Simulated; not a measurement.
# Timings for MgZn47O48: PBE, HSE06 and more

The system is a supercell of composition MgZn47O48 with a charge of −1 per cell. A run at the HSE06 level (96 atoms, 1×1×1 k mesh) took 60 s, on one NVIDIA H100 GPU and 4 threads of an AMD EPYC 7R13 (Zen 3), building on an earlier run. Every run below took under five minutes.

Cell: 96 atoms, edges of 11.362, 11.362 and 10.588 Å, angles of 90°, 90° and 120°, 12.33 Å³ per atom. Single points with forces, run with an electronic-structure code. Settings: spin-polarised; total moment held. Each one ran with one NVIDIA H100 GPU and 4 threads of an AMD EPYC 7R13 (Zen 3).
- PBE (plane waves to 420 eV with PAW (an earlier set); 2×2×2 shifted mesh; started from an earlier run; also populations, field gradients and analysis of states): 30 s; no gap, largest force 0.007 eV/Å, net moment 1.00 μB
- r²SCAN (plane waves to 500 eV with PAW (an earlier set); 1×1×1 mesh): 4.8 s; gap 0.04 eV, largest force 0.097 eV/Å, net moment 1.00 μB
- HSE06 (plane waves to 420 eV with PAW (an earlier set); 1×1×1 mesh; started from an earlier run; also populations, field gradients and analysis of states): 60 s; gap 0.24 eV, largest force 0.050 eV/Å, net moment 1.00 μB

No ratio to PBE is drawn for r²SCAN or HSE06, since the runs differ in settings. At one k point in this cell, the results of HSE06 may be off.

Each time is the wall time of a single run on a shared host, where other jobs can slow it. Other jobs may have used the GPU too. The program was a development build of December 2026, and later builds may differ in speed. With spin, its times can include a search for a lower state. Gaps lie between the cell's highest filled and lowest empty level on the k mesh. The results hold for the settings shown, and need not be converged.
